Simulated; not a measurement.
# The cost of calculations on Be2ZrTe4

The system is a crystal of composition Be2ZrTe4. A relaxation of cell and atoms at the r²SCAN+rVV10 level (7 atoms, 8×8×8 k mesh) took 3.3 min, on 4 threads of an Arm Neoverse V1. Every run below took under five minutes.

Starting cell: 7 atoms, space group R-3m, edges of 13.700 Å, angles of 16.4°, 25.52 Å³ per atom. Relaxation of cell and atoms, run with an electronic-structure code. Further output: fields on a grid. Settings: plane waves to 500 eV with PAW; an 8×8×8 k mesh; no spin polarisation. r²SCAN+rVV10 took 3.3 min on 4 threads of an Arm Neoverse V1. Result: relaxed volume 26.71 Å³/atom, no gap.

Starting cell: 7 atoms, space group P1, edges of 13.495, 13.611 and 13.578 Å, angles of 16.4°, 16.6° and 16.6°, 25.11 Å³ per atom. Relaxation of cell and atoms, computed with an electronic-structure code. Settings: plane waves to 420 eV with PAW; a 6×6×6 k mesh; no spin polarisation. PBEsol took 2.5 min on 4 threads of an Arm Neoverse V1. Result: relaxed volume 25.50 Å³/atom, no gap.

The r²SCAN+rVV10 run was launched with `dft run input.yaml --threads 4 --pin off --max-ram 4608MiB --backend cpu --events-out ev --progress --plain --runs-dir out`.

Times are wall-clock times, each measured once on a shared host, where other jobs can slow it. The times of the program are those of a development build of December 2026. The results hold for the settings shown, and need not be converged.
